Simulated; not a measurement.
HfS2 at 11 levels of theory: results, times and hardware

HfS2 has 3 atoms, and is taken here as neutral and with spin multiplicity 1. A run at the CCSD(T)/def2-TZVPD level (135 basis functions) needed 2.1 s, on 4 threads of an AMD EPYC 9R45 (Zen 5), building on an earlier run.

Neighbour distances: Hf–S 2.21 Å. Single points, run with an electronic-structure code. Settings: no search from other starts; core potential. Each one ran with 4 threads of an AMD EPYC 9R45 (Zen 5).

Method           Basis                       Energy (hartree)  Correlation energy (hartree)  HOMO–LUMO gap (eV)  Dipole (D)  Wall time  Notes
LDA              def2-TZVP (114 functions)   −841.63146        –                             0.93                –           0.25 s     started from an earlier run
PBE-D4           def2-TZVP (114 functions)   −844.16356        –                             1.05                6.46        0.40 s     started from an earlier run; also forces
B97M-V           def2-TZVP (114 functions)   −844.27297        –                             1.32                –           1.4 s      started from an earlier run
r²SCAN-D4        def2-TZVP (114 functions)   −844.44101        –                             1.54                –           0.80 s     started from an earlier run
B3LYP-D4         def2-TZVP (114 functions)   −844.52411        –                             2.25                –           0.45 s     started from an earlier run
HSE06-D4         def2-TZVP (114 functions)   −844.16727        –                             2.04                –           0.50 s     started from an earlier run
PBE0-D3(BJ)-ATM  def2-TZVP (114 functions)   −844.18227        –                             –                   –           0.45 s
PBE-QIDH         def2-TZVP (114 functions)   −843.90750        –                             –                   –           0.80 s     10 frozen orbitals; started from an earlier run
MP2              def2-TZVP (114 functions)   −843.21376        −0.61761                      –                   –           0.35 s     10 frozen orbitals; started from an earlier run
RPA@PBE          def2-TZVP (114 functions)   −843.49462        −0.94893                      –                   –           0.70 s     10 frozen orbitals; started from an earlier run
CCSD(T)          def2-TZVPD (135 functions)  −843.26421        −0.66656                      –                   –           2.1 s      10 frozen orbitals; started from an earlier run

No ratio to PBE-D4/def2-TZVP is drawn for the higher levels, since the runs differ in settings.

The CCSD(T)/def2-TZVPD run was launched with:
    dft run in.yaml --threads 4 --pin off --events-out ev --progress --plain --max-ram 3916MiB

Each time is the wall time of a single run on a host shared with other jobs, which makes it rough. The program was a development build of December 2026, and later builds may differ in speed. The results hold for the settings shown, and need not be converged.
